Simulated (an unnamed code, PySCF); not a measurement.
# The cost of calculations on C6H13N

C6H13N (SMILES C1CCCNCC1) has 20 atoms, and is taken here as neutral and with spin multiplicity 1. A run at the CCSD(T)/def2-TZVPP level (399 basis functions) needed 13 s in the unnamed code, on one NVIDIA H100 GPU and 2 threads of an AMD EPYC 7R13 (Zen 3).

Neighbour distances: C–N 1.45 Å, C–C 1.52 to 1.53 Å, N–H 1.01 Å, C–H 1.09 to 1.10 Å. Single points, computed with the unnamed code. Each run used one NVIDIA H100 GPU and 2 threads of an AMD EPYC 7R13 (Zen 3).

| Method | Basis | Energy (hartree) | Correlation energy (hartree) | HOMO–LUMO gap (eV) | Dipole (D) | Wall time | Notes |
| --- | --- | --- | --- | --- | --- | --- | --- |
| BLYP-D4 | def2-TZVPP (399 functions) | −291.18645 | – | 4.92 | – | 3.2 s |  |
| revPBE-D4 | def2-TZVPP (399 functions) | −291.27670 | – | 5.03 | – | 3.3 s |  |
| B97M-V | def2-TZVPP (399 functions) | −291.31707 | – | 5.62 | – | 3.5 s |  |
| r²SCAN-D4 | def2-TZVPP (399 functions) | −291.14084 | – | 5.98 | 0.76 | 3.2 s | also forces |
| HSE06-D4 | def2-TZVPP (399 functions) | −290.95982 | – | 6.45 | – | 5.5 s |  |
| PBE0-D4 | def2-TZVPP (399 functions) | −290.97893 | – | 7.22 | – | 2.3 s |  |
| r²SCANh-D4 | def2-TZVPP (399 functions) | −291.13177 | – | 6.75 | – | 2.8 s |  |
| PBE-QIDH | def2-TZVPP (399 functions) | −290.92835 | – | – | – | 5.0 s | 7 frozen orbitals |
| MP2 | def2-QZVPP (789 functions) | −290.66349 | −1.32897 | – | – | 7.0 s | 7 frozen orbitals |
| RPA@PBE | def2-TZVPP (399 functions) | −291.32253 | −2.06801 | – | – | 7.0 s | 7 frozen orbitals |
| CCSD(T) | def2-TZVPP (399 functions) | −290.68945 | −1.36841 | – | – | 13 s | 7 frozen orbitals |

No ratio to BLYP-D4/def2-TZVPP is drawn for the higher levels, because of different settings or a GPU on a shared host.

Another geometry was used too. Neighbour distances: C–N 1.45 Å, C–C 1.53 to 1.54 Å, N–H 1.01 Å, C–H 1.09 to 1.11 Å. NMR calculations with field gradients, run with PySCF 2.14.0 (with in-house routines). Settings: density fitting. Hardware for each run: 1 thread of an Arm Neoverse V1.

| Method | Basis | Mean C shielding (ppm) | Mean H shielding (ppm) | HOMO–LUMO gap (eV) |
| --- | --- | --- | --- | --- |
| PW91 | cc-pVDZ (163 functions) | 152.8 | 29.62 | 5.48 |
| PBE0 | pcSseg-1 (184 functions) | 146.4 | 29.75 | 7.68 |

The CCSD(T)/def2-TZVPP run was launched with `dft run in.yaml --threads 2 --pin off --events-out ev --progress --plain --max-ram 32768MiB --backend cuda --devices 0, --max-vram 18GiB`.

Each time is the wall time of a single run on a shared host, where other jobs can slow it. Other jobs may have used the GPU too. The unnamed code was a development build of December 2026, and later builds may differ in speed. Unless noted, its times include a search for a lower state from other starts. Results belong to these settings; their convergence is not shown here.
